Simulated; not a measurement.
How long does CCSD(T) take for LiBH2Te?

LiBH2Te has 5 atoms, and is taken here as neutral and with spin multiplicity 1. A run at the CCSD(T)/def2-TZVPP level (128 basis functions) finished in 13 s, on 2 threads of an Arm Neoverse V1.

Neighbour distances include: B–Te 2.09 Å, Li–Te 2.47 Å, Li–B 2.25 Å, B–H 1.19 to 1.23 Å. Single points, computed with an electronic-structure code. Settings: def2-TZVPP (128 functions); core potential. Each run used 2 threads of an Arm Neoverse V1.

Method     Energy (hartree)  Correlation energy (hartree)  HOMO–LUMO gap (eV)  Wall time  Notes
PBE-D4     −301.57540        –                             –                   1.3 s
r²SCAN-D4  −301.73253        –                             –                   2.5 s
B3LYP-D4   −301.75973        –                             –                   1.6 s
PBE0-D4    −301.60624        –                             4.56                1.6 s
ωB97M-V    −301.59332        –                             –                   6.5 s
CCSD(T)    −300.98288        −0.62937                      –                   13 s       5 frozen orbitals

At the same numerical settings on the same kind of machine, r²SCAN-D4 took about 1.9 times as long as PBE-D4, ωB97M-V about 5.0 times and CCSD(T) about 10 times.

The CCSD(T) run was launched with:
    dft run in.yaml --threads 2 --pin off --events-out ev --progress --plain --max-ram 4352MiB

Each time is the wall time of a single run on a host shared with other jobs, which makes it rough. The program was a development build of December 2026, and later builds may differ in speed. Unless noted, its times include a search for a lower state from other starts. Results belong to these settings; their convergence is not shown here.
